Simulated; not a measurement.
# How long does PBE0 take for CH30Si21?

CH30Si21 has 52 atoms, and is taken here as neutral and with spin multiplicity 3, which need not be its ground state. A run at the PBE0-D4/def2-SVP level (542 basis functions) finished in 18 s, on one NVIDIA H100 GPU and 2 threads of an AMD EPYC 7R13 (Zen 3). Every run below took under five minutes.

Neighbour distances: Si–Si 2.34 to 2.36 Å, Si–C 1.91 Å, Si–H 1.51 Å, C–H 1.11 Å. Single points, run with an electronic-structure code. Settings: density fitting. Hardware for each run: one NVIDIA H100 GPU and 2 threads of an AMD EPYC 7R13 (Zen 3).

| Method | Basis | Energy (hartree) | Wall time | Notes |
| --- | --- | --- | --- | --- |
| PBE-D4 | def2-SVP (542 functions) | −6130.59616 | 15 s | unrestricted; no search from other starts; started from an earlier run |
| RPBE-D3(BJ) | def2-mTZVP (571 functions) | −6135.70299 | 60 s | restricted open-shell |
| PBE0-D4 | def2-SVP (542 functions) | −6131.20826 | 18 s | unrestricted; no search from other starts |

No ratio to PBE-D4/def2-SVP is drawn for PBE0-D4/def2-SVP, since the runs differ in settings.

The PBE0-D4/def2-SVP run was launched with `dft run in.yaml --threads 2 --pin off --events-out ev --progress --plain --max-ram 32768MiB --backend cuda --devices 0, --max-vram 18GiB`.

Times are wall-clock times, each measured once on a host shared with other jobs, which makes it rough. Other jobs may have used the GPU too. The program was a development build of December 2026, and later builds may differ in speed. Unless noted, its times include a search for a lower state from other starts. Results belong to these settings; their convergence is not shown here.
